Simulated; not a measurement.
Timings for Si3H3Cl: HF and r²SCAN

Si3H3Cl has 7 atoms, and is taken here as neutral and with spin multiplicity 1. A run at the r²SCAN-D4/def2-SVP level (87 basis functions) took 7.2 s, on 1 thread of an Intel Xeon at 2.5 GHz (Skylake/Cascade Lake). Every run below took under ten seconds.

Neighbour distances: Si–Cl 2.35 Å, Si–Si 2.29 Å, Si–H 1.49 to 1.51 Å. Single points, computed with an electronic-structure code. Each run used 1 thread of an Intel Xeon at 2.5 GHz (Skylake/Cascade Lake).

Method     Basis                    Energy (hartree)  Wall time  Notes
r²SCAN-D4  def2-SVP (87 functions)  −1329.85466       7.2 s      no search from other starts
HF         STO-3G (39 functions)    −1313.04150       1.8 s

No ratio is drawn from the two times, since the runs differ in settings. A busy host probably lengthened the run of r²SCAN-D4/def2-SVP.

The r²SCAN-D4/def2-SVP run was launched with:
    dft run input.yaml --threads 1 --pin off --max-ram 2610MiB --events-out events.jsonl --progress --plain --runs-dir runs

Times are wall-clock times, each measured once on a host shared with other jobs, which makes it rough. The times of the program are those of a development build of December 2026. Unless noted, its times include a search for a lower state from other starts. The results hold for the settings shown, and need not be converged.
